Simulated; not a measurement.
# CsRb at 2 levels of theory: results, times and hardware

The system is a crystal of composition CsRb. A run at the r²SCAN level (2 atoms, 10×10×10 k mesh) took 60 s, on 1 thread of an Intel Xeon at 2.7 GHz. Every run below took under five minutes.

Cell: 2 atoms, space group Pm-3m, edges of 5.906 Å, angles of 90°, 103.02 Å³ per atom. Single points with forces, stress, bands on a path, DOS, Bader charges and populations, run with an electronic-structure code. Settings: a 10×10×10 k mesh; no spin polarisation. Each run used 1 thread of an Intel Xeon at 2.7 GHz.

| Method | Basis | Gap (eV) | Pressure (GPa) | Wall time |
| --- | --- | --- | --- | --- |
| PBE | PAW, 420 eV | none | 0.0 | 47 s |
| r²SCAN | PAW, 500 eV | none | 0.1 | 60 s |

No ratio is drawn from the two times, since the runs differ in settings.

The r²SCAN run was launched with `dft run input.yaml --threads 1 --pin off --max-ram 2560MiB --backend cpu --events-out ev --progress --plain --runs-dir out`.

Times are wall-clock times, each measured once on a host shared with other jobs, which makes it rough. The program was a development build of December 2026, and later builds may differ in speed. Results belong to these settings; their convergence is not shown here.
